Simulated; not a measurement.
How long does CCSDTQ take for GeAsH?

GeAsH has 3 atoms, and is taken here as neutral and with spin multiplicity 5, which need not be its ground state. A run at the CCSDTQ/cc-pVDZ level (59 basis functions) finished in 32 s, on one NVIDIA H100 GPU and 2 threads of an AMD EPYC 7R13 (Zen 3).

Neighbour distances: Ge–As 2.43 Å, Ge–H 1.60 Å. Single points, computed with an electronic-structure code. Settings: unrestricted.

Method    Basis                    Energy (hartree)  Correlation energy (hartree)  Dipole (D)  Wall time  Hardware                                            Notes
PBE       cc-pVDZ (59 functions)   −4312.64461       –                             –           2.9 s      1 thread, AMD EPYC 7R13 (Zen 3)
r²SCAN    cc-pVDZ (59 functions)   −4313.27719       –                             0.60        5.5 s      1 thread, AMD EPYC 7R13 (Zen 3)                     also forces
HF        cc-pVDZ (59 functions)   −4310.02253       –                             –           2.4 s      1 thread, AMD EPYC 7R13 (Zen 3)
B3LYP     cc-pVDZ (59 functions)   −4313.38265       –                             –           2.9 s      1 thread, AMD EPYC 7R13 (Zen 3)
ωB97M-V   cc-pVDZ (59 functions)   −4313.05524       –                             0.79        13 s       1 thread, AMD EPYC 7R13 (Zen 3)                     also forces
ωB97X-V   cc-pVDZ (59 functions)   −4312.88230       –                             –           9.5 s      1 thread, AMD EPYC 7R13 (Zen 3)
B2PLYP    cc-pVDZ (59 functions)   −4312.45764       –                             –           3.0 s      1 thread, AMD EPYC 7R13 (Zen 3)                     28 frozen orbitals
RPA@PBE   cc-pVDZ (59 functions)   −4310.25545       −0.26489                      –           3.2 s      1 thread, AMD EPYC 7R13 (Zen 3)                     28 frozen orbitals
CCSD(T)   cc-pVDZ (59 functions)   −4310.18591       −0.16338                      –           10 s       1 thread, AMD EPYC 7R13 (Zen 3)                     28 frozen orbitals; also forces
CCSD(T)   cc-pVTZ (100 functions)  −4310.36861       −0.20244                      –           27 s       1 thread, AMD EPYC 7R13 (Zen 3)                     28 frozen orbitals; also forces
CCSDT(Q)  cc-pVDZ (59 functions)   −4310.18723       −0.16469                      –           19 s       1 thread, AMD EPYC 7R13 (Zen 3)                     28 frozen orbitals
CCSDTQ    cc-pVDZ (59 functions)   −4310.18726       −0.16472                      –           32 s       1 × NVIDIA H100 + 2 threads, AMD EPYC 7R13 (Zen 3)  28 frozen orbitals

No ratio to PBE/cc-pVDZ is drawn for the higher levels, because of different hardware or settings or searches for a lower state. CCSDTQ/cc-pVDZ lies 1.35 millihartree below CCSD(T)/cc-pVDZ. A busy host probably lengthened the run of CCSDTQ/cc-pVDZ.

The CCSDTQ/cc-pVDZ run was launched with:
    dft run in.yaml --threads 2 --pin off --events-out ev --progress --plain --max-ram 24576MiB --backend cuda --devices 0, --max-vram 18GiB

Each time is the wall time of a single run on a host shared with other jobs, which makes it rough. Other jobs may have used the GPU too. The program was a development build of December 2026, and later builds may differ in speed. Unless noted, its times include a search for a lower state from other starts. The results hold for the settings shown, and need not be converged.
